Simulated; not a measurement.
# Timings for Zr8NO16: PBE, HSE06 and more

The system is a supercell of composition Zr8NO16. A run at the HSE06 level (25 atoms, 1×1×1 shifted k mesh) needed 13 s, on 8 threads of an AMD EPYC 9R45 (Zen 5), building on an earlier run. Every run below took under a minute.

Cell: 25 atoms, edges of 7.358 Å, angles of 121°, 121° and 88.2°, 11.08 Å³ per atom. Single points with forces, computed with an electronic-structure code. Settings: a 1×1×1 shifted k mesh; spin-polarised; total moment held. Hardware for each run: 8 threads of an AMD EPYC 9R45 (Zen 5).
- PBE (plane waves to 550 eV with PAW (an earlier set)): 1.8 s; gap 1.22 eV, largest force 0.017 eV/Å, net moment 1.00 μB
- r²SCAN (plane waves to 500 eV with PAW (an earlier set)): 3.0 s; gap 1.98 eV, largest force 0.216 eV/Å, net moment 1.00 μB
- HSE06 (plane waves to 420 eV with PAW (an earlier set); started from an earlier run; also populations, field gradients and analysis of states): 13 s; gap 3.20 eV, largest force 0.843 eV/Å, net moment 1.00 μB

No ratio to PBE is drawn for r²SCAN or HSE06, since the runs differ in settings.

The HSE06 run was launched with `dft run input.yaml --threads 8 --pin off --max-ram 18841MiB --backend cpu --events-out ev --progress --plain --runs-dir out`.

Each time is the wall time of a single run on a host shared with other jobs, which makes it rough. The program was a development build of December 2026, and later builds may differ in speed. With spin, its times can include a search for a lower state. Gaps lie between the cell's highest filled and lowest empty level on the k mesh. The 1×1×1 mesh is coarse, and a denser one would cost more. Results belong to these settings; their convergence is not shown here.
